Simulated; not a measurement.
# Timings for C3H4Se: LDA, CCSD(T) and more

C3H4Se (SMILES C=C=C[SeH]) has 8 atoms, and is taken here as neutral and with spin multiplicity 1. A run at the CCSD(T)/def2-TZVPP level (197 basis functions) finished in 1.9 min, on 2 threads of an Arm Neoverse V1. Every run below took under five minutes.

Neighbour distances: C–Se 1.91 Å, C–C 1.30 Å, Se–H 1.47 Å, C–H 1.08 to 1.09 Å. Single points, computed with an electronic-structure code. Each run used 2 threads of an Arm Neoverse V1.

| Method | Basis | Energy (hartree) | Correlation energy (hartree) | HOMO–LUMO gap (eV) | Dipole (D) | Wall time | Notes |
| --- | --- | --- | --- | --- | --- | --- | --- |
| LDA | def2-TZVPP (197 functions) | −2513.73603 | – | 3.80 | – | 1.4 s |  |
| revPBE-D4 | def2-TZVPP (197 functions) | −2518.04195 | – | 3.91 | – | 2.5 s |  |
| B97M-V | def2-TZVPP (197 functions) | −2517.81730 | – | 4.47 | – | 13 s |  |
| r²SCAN-D4 | def2-TZVPP (197 functions) | −2518.16786 | – | 4.30 | 0.97 | 6.5 s | also forces |
| HSE06-D4 | def2-TZVPP (197 functions) | −2517.82073 | – | 5.16 | – | 3.8 s |  |
| PBE0-D4 | def2-TZVPP (197 functions) | −2517.82472 | – | 5.93 | – | 3.4 s |  |
| ωB97X-V | def2-TZVPP (197 functions) | −2517.98945 | – | 10.37 | – | 10 s |  |
| PBE-QIDH | def2-TZVPP (197 functions) | −2517.47828 | – | – | – | 6.5 s | 12 frozen orbitals |
| MP2 | def2-mTZVPP (113 functions) | −2516.36448 | −0.63134 | – | – | 1.4 s | 12 frozen orbitals |
| RPA@PBE | def2-TZVPP (197 functions) | −2516.88581 | −1.18657 | – | – | 6.0 s | 12 frozen orbitals |
| CCSD(T) | def2-TZVPP (197 functions) | −2516.55398 | −0.80723 | – | – | 1.9 min | 12 frozen orbitals |

With matching settings and hardware, PBE-QIDH/def2-TZVPP took about 4.8 times as long as LDA/def2-TZVPP, RPA@PBE/def2-TZVPP about 4.5 times and CCSD(T)/def2-TZVPP about 86 times. No ratio to LDA/def2-TZVPP is drawn for r²SCAN-D4/def2-TZVPP or MP2/def2-mTZVPP, since the runs differ in settings.

The CCSD(T)/def2-TZVPP run was launched with `dft run in.yaml --threads 2 --pin off --events-out ev --progress --plain --max-ram 4352MiB`.

Each time is the wall time of a single run on a shared host, where other jobs can slow it. The times of the program are those of a development build of December 2026. Unless noted, its times include a search for a lower state from other starts. Results belong to these settings; their convergence is not shown here.
